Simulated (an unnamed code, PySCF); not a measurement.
# How long does CCSD(T) take for C3H10B2OS?

C3H10B2OS (SMILES CCBOBSC) has 17 atoms, and is taken here as neutral and with spin multiplicity 1. A run at the CCSD(T)/def2-SVP level (152 basis functions) needed 57 s in the unnamed code, on 4 threads of an Arm Neoverse N1.

Neighbour distances include: C–S 1.83 Å, B–S 1.81 Å, B–O 1.35 Å, C–C 1.53 Å. Single points, computed with the unnamed code. Hardware for each run: 4 threads of an Arm Neoverse N1.

| Method | Basis | Energy (hartree) | Correlation energy (hartree) | Wall time | Notes |
| --- | --- | --- | --- | --- | --- |
| MP2 | def2-TZVPP (368 functions) | −642.54701 | −1.13269 | 15 s | 11 frozen orbitals |
| CCSD(T) | def2-SVP (152 functions) | −642.02384 | −1.01908 | 57 s | 11 frozen orbitals |

No cost ratio is given, since the runs differ in settings.

Another geometry was used too. Neighbour distances include: C–S 1.83 Å, B–S 1.81 Å, B–O 1.30 to 1.31 Å, C–C 1.53 Å. NMR calculation with field gradients, computed with PySCF 2.14.0 (with in-house routines). Settings: pcSseg-1 (176 functions); density fitting; PBE0. Result: mean C shielding 172.0 ppm, mean H shielding 29.45 ppm, HOMO–LUMO gap 6.79 eV.

Another geometry was used too. Neighbour distances include: C–S 1.83 Å, B–S 1.82 Å, B–O 1.30 to 1.31 Å, C–C 1.53 Å. Single point, computed with the unnamed code. Settings: def2-SVP (152 functions); no search from other starts. r²SCAN-D4 took 3.3 s on 4 threads of an Arm Neoverse N1. Result: energy −643.07987 hartree.

The CCSD(T)/def2-SVP run was launched with `dft run input.yaml --threads 4 --pin off --max-ram 7830MiB --events-out events.jsonl --progress --plain --runs-dir runs`.

Each time is the wall time of a single run on a shared host, where other jobs can slow it. The times of the unnamed code are those of a development build of December 2026. Unless noted, its times include a search for a lower state from other starts. Results belong to these settings; their convergence is not shown here.
